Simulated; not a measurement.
# C2H8Ge2 at 4 levels of theory: results, times and hardware

C2H8Ge2 (SMILES [CH3][Ge][GeH2][CH3]) has 12 atoms, and is taken here as neutral and with spin multiplicity 1. A run at the CCSD(T)/def2-SVP level (132 basis functions) finished in 11 s, on 2 threads of an Intel Xeon 6975P-C (Granite Rapids).

Neighbour distances: Ge–Ge 2.50 Å, Ge–C 1.97 to 2.00 Å, Ge–H 1.55 to 1.56 Å, C–H 1.10 to 1.11 Å. Single points, computed with an electronic-structure code. Each one ran with 2 threads of an Intel Xeon 6975P-C (Granite Rapids).

| Method | Basis | Energy (hartree) | Correlation energy (hartree) | HOMO–LUMO gap (eV) | Dipole (D) | Wall time | Notes |
| --- | --- | --- | --- | --- | --- | --- | --- |
| PBE0 | def2-TZVPD (254 functions) | −4234.41031 | – | 3.27 | 1.38 | 7.8 s | also forces |
| MP2 | def2-TZVPP (270 functions) | −4231.98634 | −0.85640 | – | – | 7.2 s | 20 frozen orbitals |
| CCSD(T) | def2-SVP (132 functions) | −4231.31785 | −0.80443 | – | – | 11 s | 20 frozen orbitals |

No ratio to PBE0/def2-TZVPD is drawn for MP2/def2-TZVPP or CCSD(T)/def2-SVP, since the runs differ in settings.

Another geometry was used too. Neighbour distances: Ge–Ge 2.52 Å, Ge–C 1.99 to 2.02 Å, Ge–H 1.53 Å, C–H 1.08 to 1.09 Å. Single point, run with an electronic-structure code. Settings: def2-SVP (132 functions); no search from other starts. r²SCAN-D4 took 1.4 s on 2 threads of an Intel Xeon 6975P-C (Granite Rapids). Result: energy −4234.35529 hartree.

The CCSD(T)/def2-SVP run was launched with `dft run input.yaml --threads 2 --pin off --max-ram 4350MiB --events-out events.jsonl --progress --plain --runs-dir runs`.

Times are wall-clock times, each measured once on a host shared with other jobs, which makes it rough. The times of the program are those of a development build of December 2026. Unless noted, its times include a search for a lower state from other starts. The results hold for the settings shown, and need not be converged.
